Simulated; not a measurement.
# Si53F: results and run times by method

The system is a supercell of composition Si53F with a charge of −2 per cell. A run at the HSE06 level (54 atoms, 1×1×1 shifted k mesh) finished in 3.6 min, on 8 threads of an Arm Neoverse V2, building on an earlier run.

Cell: 54 atoms, edges of 11.603 Å, angles of 60°, 20.46 Å³ per atom. Single points with forces, computed with an electronic-structure code. Settings: spin-polarised; total moment held. Each one ran with 8 threads of an Arm Neoverse V2.

| Method | Basis | k mesh | Gap (eV) | Largest force (eV/Å) | Net moment (μB) | Wall time | Notes |
| --- | --- | --- | --- | --- | --- | --- | --- |
| r²SCAN | PAW (an earlier set), 500 eV | 2×2×2 shifted | none | 0.690 | 1.00 | 2.3 min |  |
| HSE06 | PAW (an earlier set), 420 eV | 1×1×1 shifted | 0.67 | 0.707 | 1.00 | 3.6 min | started from an earlier run; also populations, field gradients and analysis of states |

No cost ratio is given, since the runs differ in settings. At one k point in this cell, the results of HSE06 may be off. The forces show that the atoms are well away from equilibrium.

The HSE06 run was launched with `dft run input.yaml --threads 8 --pin off --max-ram 18841MiB --backend cpu --events-out ev --progress --plain --runs-dir out`.

Each time is the wall time of a single run on a host shared with other jobs, which makes it rough. The program was a development build of December 2026, and later builds may differ in speed. With spin, its times can include a search for a lower state. Gaps lie between the cell's highest filled and lowest empty level on the k mesh. Results belong to these settings; their convergence is not shown here.
